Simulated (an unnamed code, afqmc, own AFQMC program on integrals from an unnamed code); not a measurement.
# AlSi: results and run times by method

AlSi has 2 atoms, and is taken here with a charge of +1 and with spin multiplicity 1. A run at the CCSDT(Q)/cc-pVTZ level (68 basis functions) took 10 s in the unnamed code, on 1 thread of an Arm Neoverse V2.

No bond of normal length joins Si and Al, which come within 3.08 Å. Single points, computed with the unnamed code.

| Method | Basis | Energy (hartree) | Correlation energy (hartree) | Wall time | Hardware | Notes |
| --- | --- | --- | --- | --- | --- | --- |
| PBE | cc-pVTZ (68 functions) | −531.26931 | – | 14 s | 1 thread, Arm Neoverse V2 | unrestricted |
| r²SCAN | cc-pVTZ (68 functions) | −531.48706 | – | 46 s | 1 thread, Arm Neoverse V2 | unrestricted |
| HF | cc-pVTZ (68 functions) | −530.54545 | – | 4.5 s | 1 thread, Arm Neoverse V2 | unrestricted |
| B3LYP | cc-pVTZ (68 functions) | −531.59575 | – | 14 s | 1 thread, Arm Neoverse V2 | unrestricted |
| HSE06 | cc-pVTZ (68 functions) | −531.30279 | – | 17 s | 1 thread, Arm Neoverse V2 | unrestricted |
| ωB97M-V | cc-pVTZ (68 functions) | −531.52362 | – | 22 s | 1 thread, Arm Neoverse V2 | unrestricted |
| PBE-QIDH | cc-pVTZ (68 functions) | −531.12835 | – | 16 s | 1 thread, Arm Neoverse V2 | 10 frozen orbitals; unrestricted |
| RPA@PBE | cc-pVTZ (68 functions) | −530.75920 | −0.23654 | 20 s | 1 thread, Arm Neoverse V2 | 10 frozen orbitals; unrestricted |
| CCSD(T) | cc-pVTZ (68 functions) | −530.65953 | −0.14659 | 2.3 s | 1 thread, Arm Neoverse V2 | 10 frozen orbitals |
| CCSD(T) | def2-QZVPP (140 functions) | −530.66935 | −0.15225 | 24 s | 1 thread, Arm Neoverse V1 | 10 frozen orbitals |
| CCSDT(Q) | cc-pVTZ (68 functions) | −530.66126 | −0.14832 | 10 s | 1 thread, Arm Neoverse V2 | 10 frozen orbitals |
| CCSDTQ | STO-3G (18 functions) | −524.39936 | −0.07188 | 0.39 s | 1 thread, Arm Neoverse V2 | 10 frozen orbitals |
| full CI | cc-pVDZ (36 functions) | −530.63032 | – | 13 s | 1 thread, Arm Neoverse V1 | 10 frozen orbitals |

With matching settings and hardware, CCSDT(Q)/cc-pVTZ took about 4.5 times as long as CCSD(T)/cc-pVTZ. No ratio to CCSD(T)/cc-pVTZ is drawn for CCSDTQ/STO-3G or full CI/cc-pVDZ, since the runs differ in hardware or settings. ⟨S²⟩ of the unrestricted determinant reaches 1.10, against 0.00 for a pure spin state. CCSDT(Q)/cc-pVTZ lies 1.73 millihartree below CCSD(T)/cc-pVTZ.

The geometry is the same as above. Single point, computed with afqmc (an in-house AFQMC program). Settings: cc-pVTZ (68 functions); 6 correlated electrons; integrals made beforehand. AFQMC/CISD (phaseless, with the CISD trial state; statistical error 0.40 millihartree) result: energy −530.66013 hartree.

The CCSDT(Q)/cc-pVTZ run was launched with `dft run in.yaml --threads 1 --pin off --events-out ev --progress --plain --max-ram 2393MiB`.

Each time is the wall time of a single run on a shared host, where other jobs can slow it. The unnamed code was a development build of December 2026, and later builds may differ in speed. Unless noted, its times include a search for a lower state from other starts. The results hold for the settings shown, and need not be converged.
